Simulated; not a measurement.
# The cost of calculations on CoSi2

CoSi2 has 3 atoms, and is taken here with a charge of −1 and with spin multiplicity 3, which need not be its ground state. A run at the RPA@PBE/def2-TZVPD level (134 basis functions) finished in 2.1 s, on 4 threads of an Intel Xeon Platinum 8375C (Ice Lake), building on an earlier run.

Neighbour distances: Co–Si 2.17 Å, Si–Si 2.28 Å. Single points, computed with an electronic-structure code. Settings: def2-TZVPD (134 functions); unrestricted; no search from other starts; started from an earlier run. Hardware for each run: 4 threads of an Intel Xeon Platinum 8375C (Ice Lake).

| Method | Energy (hartree) | Correlation energy (hartree) | Wall time | Notes |
| --- | --- | --- | --- | --- |
| BLYP-D4 | −1961.89309 | – | 1.8 s |  |
| PBE-D4 | −1961.28555 | – | 1.7 s |  |
| r²SCAN-D4 | −1961.71980 | – | 7.0 s |  |
| HF | −1959.17775 | – | 3.9 s |  |
| BHLYP-D4 | −1961.69467 | – | 6.5 s |  |
| PBE0-D4 | −1961.29773 | – | 5.5 s |  |
| B2PLYP | −1961.31971 | – | 6.5 s | 15 frozen orbitals |
| MP2 | −1959.88708 | −0.70931 | 3.8 s | 15 frozen orbitals |
| RPA@PBE | −1960.26224 | −1.31269 | 2.1 s | 15 frozen orbitals |

No ratio to PBE-D4 is drawn for the higher levels, because of a start from an earlier run. The highest filled level lies above zero in at least one run, where the extra charge is then held only by the finite basis. ⟨S²⟩ of the unrestricted determinant reaches 3.43, against 2.00 for a pure spin state.

The RPA@PBE run was launched with `dft run in.yaml --threads 4 --pin off --events-out ev --progress --plain --max-ram 3916MiB`.

Times are wall-clock times, each measured once on a shared host, where other jobs can slow it. The program was a development build of December 2026, and later builds may differ in speed. The results hold for the settings shown, and need not be converged.
